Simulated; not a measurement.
The cost of calculations on C4H5BrN2O

C4H5BrN2O (SMILES BrCCc1ncon1) has 13 atoms, and is taken here as neutral and with spin multiplicity 1. A run at the CCSD(T)/def2-SVP level (155 basis functions) finished in 61 s, on 4 threads of an Arm Neoverse V1. Every run below took under five minutes.

Neighbour distances include: C–Br 1.96 Å, N–O 1.39 Å, C–O 1.33 Å, C–N 1.30 to 1.38 Å. Single points, run with an electronic-structure code. Each one ran with 4 threads of an Arm Neoverse V1.

Method   Basis                       Energy (hartree)  Correlation energy (hartree)  Wall time  Notes
MP2      def2-TZVPP (335 functions)  −2912.19438       −1.55300                      12 s       16 frozen orbitals
CCSD(T)  def2-SVP (155 functions)    −2911.28668       −1.35568                      61 s       16 frozen orbitals

No cost ratio is given, since the runs differ in settings.

Another geometry was used too. Neighbour distances include: C–Br 1.95 Å, N–O 1.36 Å, C–O 1.33 Å, C–N 1.29 to 1.37 Å. Single point, computed with an electronic-structure code. Settings: def2-SVP (155 functions); no search from other starts. r²SCAN-D4 took 2.3 s on 4 threads of an Arm Neoverse V1. Result: energy −2913.52107 hartree.

The CCSD(T)/def2-SVP run was launched with:
    dft run input.yaml --threads 4 --pin off --max-ram 7830MiB --events-out events.jsonl --progress --plain --runs-dir runs

Times are wall-clock times, each measured once on a host shared with other jobs, which makes it rough. The program was a development build of December 2026, and later builds may differ in speed. Unless noted, its times include a search for a lower state from other starts. The results hold for the settings shown, and need not be converged.
